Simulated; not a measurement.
# CH5ClSeSi: results and run times by method

CH5ClSeSi has 9 atoms, and is taken here with a charge of +1 and with spin multiplicity 2. A run at the CCSD(T)/cc-pVDZ level (102 basis functions) took 3.3 min, on 1 thread of an Arm Neoverse V1.

Neighbour distances include: Si–Se 2.25 Å, C–Se 1.96 Å, Si–Cl 2.06 Å, Si–H 1.48 Å. Single points, run with an electronic-structure code. Settings: cc-pVDZ (102 functions); unrestricted. Each run used 1 thread of an Arm Neoverse V1.

| Method | Energy (hartree) | Correlation energy (hartree) | Wall time | Notes |
| --- | --- | --- | --- | --- |
| PBE | −3191.31107 | – | 25 s |  |
| SVWN5 | −3185.61346 | – | 14 s |  |
| r²SCAN | −3191.97657 | – | 58 s |  |
| HF | −3188.80124 | – | 11 s |  |
| B3LYP | −3192.13886 | – | 42 s |  |
| CAM-B3LYP | −3192.17728 | – | 40 s |  |
| PBE0 | −3191.46463 | – | 41 s |  |
| MP2 | −3189.28366 | −0.48242 | 11 s | 20 frozen orbitals |
| CCSD(T) | −3189.35624 | −0.55500 | 3.3 min | 20 frozen orbitals |

No ratio to PBE is drawn for the higher levels, because of different settings or searches for a lower state. MP2 gives 87 % of the correlation energy of CCSD(T).

The CCSD(T) run was launched with `dft run input.yaml --threads 1 --pin off --max-ram 2610MiB --events-out events.jsonl --progress --plain --runs-dir runs`.

Times are wall-clock times, each measured once on a host shared with other jobs, which makes it rough. The times of the program are those of a development build of December 2026. Unless noted, its times include a search for a lower state from other starts. The results hold for the settings shown, and need not be converged.
